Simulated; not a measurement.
# The cost of calculations on C21H26

C21H26 (SMILES c1cc2ccc1CCCCCCc1ccc(cc1)CCC2) has 47 atoms, and is taken here as neutral and with spin multiplicity 3, which need not be its ground state. A run at the PBE0-D4/def2-TZVP level (807 basis functions) finished in 19 s, on one NVIDIA H100 GPU and 2 threads of an AMD EPYC 7R13 (Zen 3). Every run below took under a minute.

Neighbour distances: C–C 1.40 to 1.54 Å, C–H 1.10 to 1.11 Å. Single points, run with an electronic-structure code. Settings: def2-TZVP (807 functions); unrestricted; no search from other starts; density fitting. Each one ran with one NVIDIA H100 GPU and 2 threads of an AMD EPYC 7R13 (Zen 3).
- PBE-D4 (started from an earlier run): 14 s; energy −815.01104 hartree
- PBE0-D4: 19 s; energy −815.11281 hartree

No cost ratio is given, since the runs differ in settings.

The PBE0-D4 run was launched with `dft run in.yaml --threads 2 --pin off --events-out ev --progress --plain --max-ram 32768MiB --backend cuda --devices 0, --max-vram 18GiB`.

Each time is the wall time of a single run on a shared host, where other jobs can slow it. Other jobs may have used the GPU too. The times of the program are those of a development build of December 2026. Results belong to these settings; their convergence is not shown here.
